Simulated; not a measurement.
# C4H9GeN at 3 levels of theory: results, times and hardware

C4H9GeN (SMILES C=C[C]([GeH3])=CN) has 15 atoms, and is taken here as neutral and with spin multiplicity 1. A run at the CCSD(T)/def2-SVP level (147 basis functions) took 1.7 min, on 2 threads of an Intel Xeon at 2.5 GHz (Skylake/Cascade Lake). Every run below took under five minutes.

Neighbour distances include: Ge–C 1.95 Å, C–N 1.37 Å, C–C 1.35 to 1.46 Å, Ge–H 1.55 Å. Single points, run with an electronic-structure code. Each run used 2 threads of an Intel Xeon at 2.5 GHz (Skylake/Cascade Lake).

| Method | Basis | Energy (hartree) | Correlation energy (hartree) | Wall time | Notes |
| --- | --- | --- | --- | --- | --- |
| MP2 | def2-TZVPP (329 functions) | −2287.68504 | −1.12607 | 36 s | 14 frozen orbitals |
| CCSD(T) | def2-SVP (147 functions) | −2287.08914 | −1.02942 | 1.7 min | 14 frozen orbitals |

No ratio is drawn from the two times, since the runs differ in settings.

Another geometry was used too. Neighbour distances include: Ge–C 1.95 Å, C–N 1.37 Å, C–C 1.33 to 1.45 Å, Ge–H 1.49 to 1.51 Å. Single point, computed with an electronic-structure code. Settings: def2-SVP (147 functions); no search from other starts. r²SCAN-D4 took 5.4 s on 2 threads of an Intel Xeon at 2.5 GHz (Skylake/Cascade Lake). Result: energy −2288.99854 hartree, HOMO–LUMO gap 3.97 eV.

The CCSD(T)/def2-SVP run was launched with `dft run input.yaml --threads 2 --pin off --max-ram 5220MiB --events-out events.jsonl --progress --plain --runs-dir runs`.

Times are wall-clock times, each measured once on a host shared with other jobs, which makes it rough. The times of the program are those of a development build of December 2026. Unless noted, its times include a search for a lower state from other starts. The results hold for the settings shown, and need not be converged.
